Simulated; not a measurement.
C4H3F7 at 11 levels of theory: results, times and hardware

C4H3F7 (SMILES FC(F)C(F)C(F)C(F)(F)F) has 14 atoms, and is taken here as neutral and with spin multiplicity 1. A run at the CCSD(T)/def2-TZVPP level (383 basis functions) finished in 45 s, on one NVIDIA H100 GPU and 5 threads of an AMD EPYC 7R13 (Zen 3).

Neighbour distances: C–F 1.32 to 1.37 Å, C–C 1.51 to 1.53 Å, C–H 1.09 to 1.10 Å. Single points, computed with an electronic-structure code. Hardware for each run: one NVIDIA H100 GPU and 5 threads of an AMD EPYC 7R13 (Zen 3).

Method     Basis                         Energy (hartree)  Correlation energy (hartree)  HOMO–LUMO gap (eV)  Dipole (D)  Wall time  Notes
LDA        def2-TZVPP (383 functions)    −847.70335        –                             7.87                –           8.5 s
BLYP-D4    def2-TZVPP (383 functions)    −853.41203        –                             8.06                –           7.5 s
B97M-V     def2-TZVPP (383 functions)    −853.25937        –                             8.95                –           8.0 s
r²SCAN-D4  def2-TZVPP (383 functions)    −853.14302        –                             8.82                1.27        6.5 s      also forces
BHLYP-D4   def2-TZVPP (383 functions)    −853.17107        –                             13.61               –           9.5 s
HSE06-D4   def2-TZVPP (383 functions)    −852.64013        –                             10.12               –           13 s
PBE0-D4    def2-TZVPP (383 functions)    −852.67644        –                             10.91               –           8.5 s
PBE-QIDH   def2-TZVPP (383 functions)    −852.56102        –                             –                   –           10 s       11 frozen orbitals
MP2        ANO-RCC-VTZP (372 functions)  −852.74905        −2.39309                      –                   –           23 s       11 frozen orbitals; also forces
RPA@PBE    def2-TZVPP (383 functions)    −853.10385        −3.57995                      –                   –           5.5 s      11 frozen orbitals
CCSD(T)    def2-TZVPP (383 functions)    −852.13615        −2.47326                      –                   –           45 s       11 frozen orbitals

No ratio to LDA/def2-TZVPP is drawn for the higher levels, because of different settings or a GPU on a shared host. A busy host probably lengthened several of these runs.

The CCSD(T)/def2-TZVPP run was launched with:
    dft run in.yaml --threads 5 --pin off --events-out ev --progress --plain --max-ram 66560MiB --backend cuda --devices 0, --max-vram 37GiB

Each time is the wall time of a single run on a shared host, where other jobs can slow it. Other jobs may have used the GPU too. The program was a development build of December 2026, and later builds may differ in speed. Unless noted, its times include a search for a lower state from other starts. Results belong to these settings; their convergence is not shown here.
